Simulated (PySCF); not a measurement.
# C4H3F5O: results and run times by method

C4H3F5O (SMILES FCOC(F)=CC(F)(F)F) has 13 atoms, and is taken here as neutral and with spin multiplicity 1. An NMR calculation at the PBE0/pcSseg-1 level (185 basis functions) took 30 s in PySCF, on 1 thread of an Arm Neoverse V1.

Neighbour distances: C–F 1.33 to 1.35 Å, C–O 1.33 to 1.41 Å, C–C 1.33 to 1.49 Å, C–H 1.08 to 1.10 Å. NMR calculations, computed with PySCF 2.14.0 (with in-house routines). Settings: density fitting. Each run used 1 thread of an Arm Neoverse V1.
- BLYP (aug-cc-pVDZ, 257 functions): 56 s; mean C shielding 73.7 ppm, mean H shielding 26.08 ppm, HOMO–LUMO gap 5.14 eV
- PBE0 (pcSseg-1, 185 functions; also field gradients and fields on a grid): 30 s; mean C shielding 66.2 ppm, mean H shielding 26.11 ppm, HOMO–LUMO gap 7.55 eV
- X3LYP (6-31++G**, 198 functions; also field gradients): 28 s; mean C shielding 80.0 ppm, mean H shielding 26.23 ppm, HOMO–LUMO gap 7.09 eV

No ratio to BLYP/aug-cc-pVDZ is drawn for PBE0/pcSseg-1 or X3LYP/6-31++G**, since the runs differ in settings.

Times are wall-clock times, each measured once on a shared host, where other jobs can slow it. Results belong to these settings; their convergence is not shown here.
